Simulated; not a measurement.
# C2H5NSeSi: results and run times by method

C2H5NSeSi (SMILES C1=N[SiH2]C[Se]1) has 10 atoms, and is taken here as neutral and with spin multiplicity 1. A run at the CCSD(T)/def2-TZVPP level (253 basis functions) took 3.4 min, on 4 threads of an Arm Neoverse V2. Every run below took under five minutes.

Neighbour distances include: C–Se 1.93 to 1.95 Å, Si–N 1.75 Å, Si–C 1.90 Å, C–N 1.26 Å. Single points, computed with an electronic-structure code. Each one ran with 4 threads of an Arm Neoverse V2.

| Method | Basis | Energy (hartree) | Correlation energy (hartree) | HOMO–LUMO gap (eV) | Dipole (D) | Wall time | Notes |
| --- | --- | --- | --- | --- | --- | --- | --- |
| PBE-D4 | def2-TZVPP (253 functions) | −2824.42403 | – | 3.86 | 1.39 | 2.7 s | also forces |
| r²SCAN-D4 | def2-TZVPP (253 functions) | −2824.98093 | – | 4.27 | 1.40 | 5.5 s | also forces |
| PBE0-D4 | def2-TZVPP (253 functions) | −2824.53507 | – | 5.93 | – | 3.6 s |  |
| ωB97M-V | def2-TZVPP (253 functions) | −2824.88003 | – | 10.19 | 1.38 | 13 s | also forces |
| ωB97X-V | def2-TZVPP (253 functions) | −2824.78305 | – | 10.41 | – | 9.0 s |  |
| B2PLYP | def2-TZVPP (253 functions) | −2824.47949 | – | – | – | 6.5 s | 17 frozen orbitals |
| MP2 | def2-QZVPP (480 functions) | −2823.26724 | −1.26257 | – | – | 24 s | 17 frozen orbitals |
| CCSD(T) | def2-TZVPP (253 functions) | −2822.93306 | −0.99075 | – | – | 3.4 min | 17 frozen orbitals |

On like hardware and at like settings, r²SCAN-D4/def2-TZVPP took about 2.0 times as long as PBE-D4/def2-TZVPP, and ωB97M-V/def2-TZVPP about 4.8 times. No ratio to PBE-D4/def2-TZVPP is drawn for the other higher levels, since the runs differ in settings.

The CCSD(T)/def2-TZVPP run was launched with `dft run in.yaml --threads 4 --pin off --events-out ev --progress --plain --max-ram 10444MiB`.

Times are wall-clock times, each measured once on a shared host, where other jobs can slow it. The program was a development build of December 2026, and later builds may differ in speed. Unless noted, its times include a search for a lower state from other starts. Results belong to these settings; their convergence is not shown here.
